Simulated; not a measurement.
# How long does r²SCAN take for CH7AlBeSi?

CH7AlBeSi has 11 atoms, and is taken here as neutral and with spin multiplicity 1. A run at the r²SCAN-D4/def2-SVP level (94 basis functions) finished in 1.6 s, on 2 threads of an Arm Neoverse V1.

Neighbour distances include: Al–Si 2.40 Å, Si–C 1.93 Å, Be–Al 2.69 Å, Be–C 1.71 Å. Single points, computed with an electronic-structure code. Each run used 2 threads of an Arm Neoverse V1.

| Method | Basis | Energy (hartree) | Wall time | Notes |
| --- | --- | --- | --- | --- |
| r²SCAN-D4 | def2-SVP (94 functions) | −588.61717 | 1.6 s | no search from other starts |
| HF | STO-3G (35 functions) | −580.49287 | 0.14 s |  |

No ratio is drawn from the two times, since the runs differ in settings.

The r²SCAN-D4/def2-SVP run was launched with `dft run input.yaml --threads 2 --pin off --max-ram 4350MiB --events-out events.jsonl --progress --plain --runs-dir runs`.

Each time is the wall time of a single run on a host shared with other jobs, which makes it rough. The program was a development build of December 2026, and later builds may differ in speed. Unless noted, its times include a search for a lower state from other starts. The results hold for the settings shown, and need not be converged.
